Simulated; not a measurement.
# Si3H6 at 2 levels of theory: results, times and hardware

Si3H6 has 9 atoms, and is taken here as neutral and with spin multiplicity 1. A run at the r²SCAN-D4/def2-SVP level (84 basis functions) took 1.2 s, on 2 threads of an Arm Neoverse V2. Every run below took under ten seconds.

Neighbour distances: Si–Si 2.27 Å, Si–H 1.48 Å. Single points, computed with an electronic-structure code. Each one ran with 2 threads of an Arm Neoverse V2.

| Method | Basis | Energy (hartree) | Wall time | Notes |
| --- | --- | --- | --- | --- |
| r²SCAN-D4 | def2-SVP (84 functions) | −871.61504 | 1.2 s | no search from other starts |
| HF | STO-3G (33 functions) | −860.12622 | 0.10 s |  |

No ratio is drawn from the two times, since the runs differ in settings.

The r²SCAN-D4/def2-SVP run was launched with `dft run input.yaml --threads 2 --pin off --max-ram 4350MiB --events-out events.jsonl --progress --plain --runs-dir runs`.

Each time is the wall time of a single run on a host shared with other jobs, which makes it rough. The program was a development build of December 2026, and later builds may differ in speed. Unless noted, its times include a search for a lower state from other starts. The results hold for the settings shown, and need not be converged.
